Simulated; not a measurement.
# AlBBi2 at 3 levels of theory: results, times and hardware

The system is a crystal of composition AlBBi2. A run at the HSE06 level (8 atoms, 4×4×4 k mesh) needed 2.2 min, on one NVIDIA H100 GPU and 2 threads of an AMD EPYC 7R13 (Zen 3). Every run below took under five minutes.

Cell: 8 atoms, space group I-42d, edges of 7.189 Å, angles of 130.6°, 130.6° and 72.4°, 26.14 Å³ per atom. Single points with forces, stress and bands on a path, computed with an electronic-structure code. Settings: no spin polarisation.

| Method | Basis | k mesh | Gap (eV) | Pressure (GPa) | Largest force (eV/Å) | Wall time | Hardware | Notes |
| --- | --- | --- | --- | --- | --- | --- | --- | --- |
| PBE | PAW, 420 eV | 6×6×6 | none | 1.2 | 0.092 | 21 s | 2 threads, AMD EPYC 7R13 (Zen 3) |  |
| r²SCAN | PAW, 500 eV | 6×6×6 | 0.01 | 0.0 | 0.000 | 21 s | 2 threads, AMD EPYC 7R13 (Zen 3) |  |
| HSE06 | PAW, 420 eV | 4×4×4 | 0.22 | −1.0 | 0.076 | 2.2 min | 1 × NVIDIA H100 + 2 threads, AMD EPYC 7R13 (Zen 3) | also fields on a grid |

No ratio to PBE is drawn for r²SCAN or HSE06, since the runs differ in hardware or settings.

Starting cell: 8 atoms, space group I-42d, edges of 7.237 Å, angles of 130.6°, 130.6° and 72.5°, 26.73 Å³ per atom. Relaxation of cell and atoms, computed with an electronic-structure code. Settings: plane waves to 500 eV with PAW; a 6×6×6 k mesh; no spin polarisation. r²SCAN took 83 s on 2 threads of an AMD EPYC 7R13 (Zen 3). Result: relaxed volume 26.14 Å³/atom, gap 0.01 eV.

The r²SCAN (relaxation) run was launched with `dft run input.yaml --threads 2 --pin off --max-ram 20275MiB --backend cpu --events-out ev --progress --plain --runs-dir out`.

Each time is the wall time of a single run on a shared host, where other jobs can slow it. Other jobs may have used the GPU too. The times of the program are those of a development build of December 2026. Gaps are read on the k mesh, which can miss the band edges. The results hold for the settings shown, and need not be converged.
